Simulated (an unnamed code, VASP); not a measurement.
# B3As2N: results and run times by method

The system is a crystal of composition B3As2N. A run at the HSE06 level (6 atoms, 6×6×2 k mesh) needed 40 s in the unnamed code, on 4 threads of an Arm Neoverse V2.

Cell: 6 atoms, space group P3m1, edges of 3.172, 3.172 and 7.694 Å, angles of 90°, 90° and 120°, 11.18 Å³ per atom. Single points with forces, stress and bands on a path, computed with the unnamed code. Settings: no spin polarisation. Each one ran with 4 threads of an Arm Neoverse V2.

| Method | Basis | k mesh | Gap (eV) | Pressure (GPa) | Largest force (eV/Å) | Wall time | Notes |
| --- | --- | --- | --- | --- | --- | --- | --- |
| PBE | PAW, 420 eV | 12×12×4 | none | 2.5 | 0.150 | 5.5 s |  |
| r²SCAN | PAW, 500 eV | 12×12×4 | none | 0.0 | 0.005 | 9.2 s |  |
| HSE06 | PAW, 420 eV | 6×6×2 | 0.36 | −1.9 | 0.182 | 40 s | also fields on a grid |

No ratio to PBE is drawn for r²SCAN or HSE06, since the runs differ in settings.

Starting cell: 6 atoms, space group P3m1, edges of 3.187, 3.187 and 7.734 Å, angles of 90°, 90° and 120°, 11.34 Å³ per atom. Relaxation of cell and atoms, computed with VASP 6.6.1. Settings: plane waves to 600 eV with PAW (As, B, N); a 12×12×4 k mesh; no spin polarisation; r²SCAN. Result: relaxed volume 11.21 Å³/atom, no gap.

The HSE06 run was launched with `dft run input.yaml --threads 4 --pin off --max-ram 6451MiB --backend cpu --events-out ev --progress --plain --runs-dir out`.

Each time is the wall time of a single run on a shared host, where other jobs can slow it. The times of the unnamed code are those of a development build of December 2026. Gaps are read on the k mesh, which can miss the band edges. The results hold for the settings shown, and need not be converged.
